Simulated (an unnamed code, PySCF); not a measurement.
# What r²SCAN and CCSD(T) cost for C4H11OPSi

C4H11OPSi (SMILES O=[PH]1CC[SiH2]CC1) has 18 atoms, and is taken here as neutral and with spin multiplicity 1. A run at the CCSD(T)/def2-SVP level (161 basis functions) took 52 s in the unnamed code, on 4 threads of an Arm Neoverse V1. Every run below took under a minute.

Neighbour distances include: P–O 1.50 Å, C–P 1.84 Å, Si–C 1.90 Å, C–C 1.54 Å. Single points, run with the unnamed code. Hardware for each run: 4 threads of an Arm Neoverse V1.

| Method | Basis | Energy (hartree) | Correlation energy (hartree) | Wall time | Notes |
| --- | --- | --- | --- | --- | --- |
| MP2 | def2-TZVPP (393 functions) | −863.77037 | −1.20914 | 17 s | 15 frozen orbitals |
| CCSD(T) | def2-SVP (161 functions) | −863.13456 | −1.08283 | 52 s | 15 frozen orbitals |

No cost ratio is given, since the runs differ in settings.

Another geometry was used too. Neighbour distances include: P–O 1.46 Å, C–P 1.83 Å, Si–C 1.90 Å, C–C 1.52 Å. NMR calculation with field gradients and fields on a grid, computed with PySCF 2.14.0 (with in-house routines). Settings: pcSseg-1 (188 functions); density fitting; PBE0. Result: mean C shielding 171.0 ppm, mean H shielding 29.15 ppm, HOMO–LUMO gap 8.25 eV.

Another geometry was used too. Neighbour distances include: P–O 1.47 Å, C–P 1.83 Å, Si–C 1.90 to 1.91 Å, C–C 1.52 to 1.53 Å. Single point, computed with the unnamed code. Settings: def2-SVP (161 functions); no search from other starts. r²SCAN-D4 took 3.6 s on 4 threads of an Arm Neoverse V1. Result: energy −864.57842 hartree.

The CCSD(T)/def2-SVP run was launched with `dft run input.yaml --threads 4 --pin off --max-ram 7830MiB --events-out events.jsonl --progress --plain --runs-dir runs`.

Each time is the wall time of a single run on a shared host, where other jobs can slow it. The times of the unnamed code are those of a development build of December 2026. Unless noted, its times include a search for a lower state from other starts. The results hold for the settings shown, and need not be converged.
